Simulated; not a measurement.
# What HF and r²SCAN cost for C2HAlGa

C2HAlGa has 5 atoms, and is taken here with a charge of −1 and with spin multiplicity 1. A run at the r²SCAN-D4/def2-SVPD level (110 basis functions) took 3.9 s, on 2 threads of an Intel Xeon at 2.5 GHz (Skylake/Cascade Lake). Every run below took under ten seconds.

Neighbour distances: Ga–Al 2.97 Å, Ga–C 1.91 to 2.01 Å, Al–C 1.89 to 1.94 Å, C–H 1.13 Å. Single points, run with an electronic-structure code. Hardware for each run: 2 threads of an Intel Xeon at 2.5 GHz (Skylake/Cascade Lake).
- r²SCAN-D4 (def2-SVPD, 110 functions; no search from other starts): 3.9 s; energy −2243.47637 hartree
- HF (STO-3G, 38 functions): 1.9 s; energy −2214.77837 hartree

No cost ratio is given, since the runs differ in settings.

The r²SCAN-D4/def2-SVPD run was launched with `dft run input.yaml --threads 2 --pin off --max-ram 4350MiB --events-out events.jsonl --progress --plain --runs-dir runs`.

Each time is the wall time of a single run on a shared host, where other jobs can slow it. The program was a development build of December 2026, and later builds may differ in speed. Unless noted, its times include a search for a lower state from other starts. Results belong to these settings; their convergence is not shown here.
